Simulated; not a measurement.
Timings for MoGa31As32: PBEsol and HSE06

The system is a supercell of composition MoGa31As32 with a charge of −1 per cell. A run at the HSE06 level (64 atoms, 1×1×1 shifted k mesh) finished in 43 s, on one NVIDIA GB200 GPU and 8 threads of an Arm Neoverse V2.

Cell: 64 atoms, edges of 11.320 Å, angles of 90°, 22.67 Å³ per atom. Single point with forces, populations and analysis of states, run with an electronic-structure code. Settings: plane waves to 420 eV with PAW; a 1×1×1 shifted k mesh; no spin polarisation; symmetry off. HSE06 took 43 s on one NVIDIA GB200 GPU and 8 threads of an Arm Neoverse V2. Result: largest force 0.400 eV/Å.

At one k point in this cell, the results of HSE06 may be off.

Starting cell: 64 atoms, edges of 11.320 Å, angles of 90°, 22.67 Å³ per atom. Its atoms' positions may differ from those above. Relaxation of the atoms, computed with an electronic-structure code. Further output: populations. Settings: plane waves to 420 eV with PAW; a 1×1×1 shifted k mesh; no spin polarisation; symmetry off. PBEsol took 4.3 s on one NVIDIA GB200 GPU and 8 threads of an Arm Neoverse V2. Result: gap 0.36 eV.

The HSE06 run was launched with:
    dft run in.yaml --threads 8 --pin off --max-ram 118750MiB --runs-dir r --events-out ev --progress --plain --backend cuda --devices 0, --max-vram 170GiB

Each time is the wall time of a single run on a shared host, where other jobs can slow it. Other jobs may have used the GPU too. The times of the program are those of a development build of December 2026. Gaps lie between the cell's highest filled and lowest empty level on the k mesh. Results belong to these settings; their convergence is not shown here.
